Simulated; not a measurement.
# The cost of calculations on C3H3F3O

C3H3F3O has 10 atoms, and is taken here with a charge of −1 and with spin multiplicity 2. A run at the revPBE0-D3(BJ)-ATM/def2-mTZVP level (147 basis functions) finished in 12 s, on 4 threads of an Intel Xeon at 2.5 GHz. Every run below took under a minute.

Neighbour distances: C–F 1.34 to 1.37 Å, C–O 1.40 Å, C–C 1.45 to 1.50 Å, C–H 1.09 Å. Single points, computed with an electronic-structure code. Settings: unrestricted. Each run used 4 threads of an Intel Xeon at 2.5 GHz.
- revPBE-D3(BJ) (STO-3G, 38 functions): 0.81 s; energy −483.55131 hartree
- revPBE0-D3(BJ)-ATM (def2-mTZVP, 147 functions): 12 s; energy −490.68740 hartree

No ratio is drawn from the two times, since the runs differ in settings.

The revPBE0-D3(BJ)-ATM/def2-mTZVP run was launched with `dft run in.yaml --threads 4 --pin off --events-out ev --progress --plain --max-ram 10444MiB`.

Each time is the wall time of a single run on a host shared with other jobs, which makes it rough. The times of the program are those of a development build of December 2026. Unless noted, its times include a search for a lower state from other starts. The results hold for the settings shown, and need not be converged.
